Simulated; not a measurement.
# What LDA and CCSD(T) cost for CH7BGaOP

CH7BGaOP (SMILES [CH3][Ga]([PH2])[BH]O) has 12 atoms, and is taken here as neutral and with spin multiplicity 1. A run at the CCSD(T)/def2-TZVPP level (281 basis functions) needed 99 s, on 4 threads of an AMD EPYC 9B45 (Zen 5). Every run below took under five minutes.

Neighbour distances include: Ga–P 2.33 Å, Ga–C 1.98 Å, Ga–B 2.10 Å, B–O 1.36 Å. Single points, run with an electronic-structure code. Hardware for each run: 4 threads of an AMD EPYC 9B45 (Zen 5).

| Method | Basis | Energy (hartree) | Correlation energy (hartree) | HOMO–LUMO gap (eV) | Dipole (D) | Wall time | Notes |
| --- | --- | --- | --- | --- | --- | --- | --- |
| LDA | def2-TZVPP (281 functions) | −2403.18737 | – | 3.38 | – | 0.70 s |  |
| revPBE-D4 | def2-TZVPP (281 functions) | −2408.48434 | – | 3.57 | – | 1.0 s |  |
| B97M-V | def2-TZVPP (281 functions) | −2408.23984 | – | 3.86 | – | 3.7 s |  |
| r²SCAN-D4 | def2-TZVPP (281 functions) | −2408.59290 | – | 3.94 | 2.50 | 2.1 s | also forces |
| HSE06-D4 | def2-TZVPP (281 functions) | −2408.14980 | – | 4.57 | – | 1.9 s |  |
| PBE0-D4 | def2-TZVPP (281 functions) | −2408.16583 | – | 5.33 | – | 1.6 s |  |
| r²SCANh-D4 | def2-TZVPP (281 functions) | −2408.57383 | – | 4.60 | – | 2.5 s |  |
| PBE-QIDH | def2-TZVPP (281 functions) | −2407.71401 | – | – | – | 2.9 s | 17 frozen orbitals |
| MP2 | def2-QZVPP (540 functions) | −2406.84563 | −1.20109 | – | – | 12 s | 17 frozen orbitals |
| RPA@PBE | def2-TZVPP (281 functions) | −2407.00976 | −1.49631 | – | – | 2.5 s | 17 frozen orbitals |
| CCSD(T) | def2-TZVPP (281 functions) | −2406.57505 | −0.98686 | – | – | 99 s | 17 frozen orbitals |

At the same numerical settings on the same kind of machine, PBE-QIDH/def2-TZVPP took about 2.9 times as long as revPBE-D4/def2-TZVPP, RPA@PBE/def2-TZVPP about 2.5 times and CCSD(T)/def2-TZVPP about 99 times. No ratio to revPBE-D4/def2-TZVPP is drawn for r²SCAN-D4/def2-TZVPP or MP2/def2-QZVPP, since the runs differ in settings.

The CCSD(T)/def2-TZVPP run was launched with `dft run in.yaml --threads 4 --pin off --events-out ev --progress --plain --max-ram 10444MiB`.

Times are wall-clock times, each measured once on a host shared with other jobs, which makes it rough. The program was a development build of December 2026, and later builds may differ in speed. Unless noted, its times include a search for a lower state from other starts. Results belong to these settings; their convergence is not shown here.
